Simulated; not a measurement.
BeBSiH2OF: results and run times by method

BeBSiH2OF (SMILES O=[SiH][BH][Be][F]) has 7 atoms, and is taken here as neutral and with spin multiplicity 1. A run at the r²SCAN-D4/def2-SVP level (79 basis functions) took 1.2 s, on 2 threads of an Arm Neoverse V1. Every run below took under ten seconds.

Neighbour distances include: Si–O 1.52 Å, B–Si 1.95 Å, Be–F 1.38 Å, Be–B 1.83 Å. Single points, computed with an electronic-structure code. Each run used 2 threads of an Arm Neoverse V1.

Method     Basis                    Energy (hartree)  Wall time  Notes
r²SCAN-D4  def2-SVP (79 functions)  −504.97560        1.2 s      no search from other starts
HF         STO-3G (31 functions)    −497.42125        0.18 s

No ratio is drawn from the two times, since the runs differ in settings.

The r²SCAN-D4/def2-SVP run was launched with:
    dft run input.yaml --threads 2 --pin off --max-ram 4350MiB --events-out events.jsonl --progress --plain --runs-dir runs

Each time is the wall time of a single run on a shared host, where other jobs can slow it. The program was a development build of December 2026, and later builds may differ in speed. Unless noted, its times include a search for a lower state from other starts. Results belong to these settings; their convergence is not shown here.
